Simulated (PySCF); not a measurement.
# How long does B3LYP take for C9H10O?

C9H10O (SMILES C#CC(=O)C#CCCCC) has 20 atoms, and is taken here as neutral and with spin multiplicity 1. An NMR calculation at the B3LYP/pcSseg-1 level (220 basis functions) finished in 52 s in PySCF, on 1 thread of an AMD EPYC 9R14 (Zen 4).

Neighbour distances: C–O 1.21 Å, C–C 1.20 to 1.53 Å, C–H 1.05 to 1.09 Å. NMR calculations, run with PySCF 2.14.0 (with in-house routines). Settings: pcSseg-1 (220 functions); density fitting. Each run used 1 thread of an AMD EPYC 9R14 (Zen 4).

| Method | Mean C shielding (ppm) | Mean H shielding (ppm) | HOMO–LUMO gap (eV) | Wall time | Notes |
| --- | --- | --- | --- | --- | --- |
| PBE | 112.1 | 29.85 | 3.16 | 80 s |  |
| B3LYP | 111.4 | 30.07 | 5.15 | 52 s |  |
| PBE0 | 116.5 | 29.96 | 5.60 | 75 s | also fields on a grid |

No ratio to PBE is drawn for B3LYP or PBE0, because of different settings or possibly different loads on the hosts. A busy host probably lengthened the runs of PBE, B3LYP and PBE0.

Times are wall-clock times, each measured once on a shared host, where other jobs can slow it. The results hold for the settings shown, and need not be converged.
